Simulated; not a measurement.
# The cost of calculations on C3H11BSi

C3H11BSi (SMILES CB[SiH2]CC) has 16 atoms, and is taken here as neutral and with spin multiplicity 1. A run at the CCSD(T)/def2-TZVPP level (320 basis functions) finished in 8.6 min, on 4 threads of an Intel Xeon Platinum 8375C (Ice Lake). Every run below took under ten minutes.

Neighbour distances include: Si–C 1.88 Å, B–Si 2.02 Å, C–C 1.53 Å, B–C 1.55 Å. Single points, run with an electronic-structure code. Each one ran with 4 threads of an Intel Xeon Platinum 8375C (Ice Lake).

| Method | Basis | Energy (hartree) | Correlation energy (hartree) | HOMO–LUMO gap (eV) | Dipole (D) | Wall time | Notes |
| --- | --- | --- | --- | --- | --- | --- | --- |
| PBE-D4 | def2-TZVPP (320 functions) | −434.95505 | – | 3.66 | 1.35 | 3.3 s | also forces |
| r²SCAN-D4 | def2-TZVPP (320 functions) | −435.20084 | – | 4.22 | 1.34 | 5.5 s | also forces |
| PBE0-D4 | def2-TZVPP (320 functions) | −435.01996 | – | 5.85 | – | 3.2 s |  |
| ωB97M-V | def2-TZVPP (320 functions) | −435.19990 | – | 9.97 | 1.30 | 12 s | also forces |
| ωB97X-V | def2-TZVPP (320 functions) | −435.24094 | – | 10.40 | – | 9.5 s |  |
| B2PLYP | def2-TZVPP (320 functions) | −435.05074 | – | – | – | 6.0 s | 9 frozen orbitals |
| MP2 | def2-QZVPP (628 functions) | −434.49675 | −0.80890 | – | – | 36 s | 9 frozen orbitals |
| CCSD(T) | def2-TZVPP (320 functions) | −434.53535 | −0.86335 | – | – | 8.6 min | 9 frozen orbitals |

On like hardware and at like settings, r²SCAN-D4/def2-TZVPP took about 1.7 times as long as PBE-D4/def2-TZVPP, and ωB97M-V/def2-TZVPP about 3.7 times. No ratio to PBE-D4/def2-TZVPP is drawn for the other higher levels, since the runs differ in settings.

The CCSD(T)/def2-TZVPP run was launched with `dft run in.yaml --threads 4 --pin off --events-out ev --progress --plain --max-ram 10444MiB`.

Times are wall-clock times, each measured once on a shared host, where other jobs can slow it. The program was a development build of December 2026, and later builds may differ in speed. Unless noted, its times include a search for a lower state from other starts. The results hold for the settings shown, and need not be converged.
